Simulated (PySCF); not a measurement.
How long does ωB97X take for C5H10O2SSi?

C5H10O2SSi (SMILES C#C[SiH](OCOC)SC) has 19 atoms, and is taken here as neutral and with spin multiplicity 1. A run at the ωB97X/6-31+G* level (190 basis functions) took 18 s in PySCF, on 1 thread of an AMD EPYC 7B13 (Zen 3). Every run below took under a minute.

Neighbour distances include: Si–S 2.09 Å, Si–O 1.61 Å, C–S 1.82 Å, Si–C 1.86 Å. Single point, run with PySCF 2.14.0 (with in-house routines). Settings: 6-31+G* (190 functions); density fitting; continuum solvent, acetonitrile. ωB97X took 18 s on 1 thread of an AMD EPYC 7B13 (Zen 3). Result: energy −1034.54030 hartree, HOMO–LUMO gap 10.87 eV, dipole 2.76 D.

The geometry is the same as above. NMR calculation, computed with PySCF 2.14.0 (with in-house routines). Settings: pcSseg-1 (217 functions); density fitting; continuum solvent, acetonitrile. HCTH407 took 27 s on 1 thread of an AMD EPYC 7B13 (Zen 3). Result: mean C shielding 113.1 ppm, mean H shielding 27.79 ppm, HOMO–LUMO gap 4.58 eV.

Each time is the wall time of a single run on a host shared with other jobs, which makes it rough. Results belong to these settings; their convergence is not shown here.
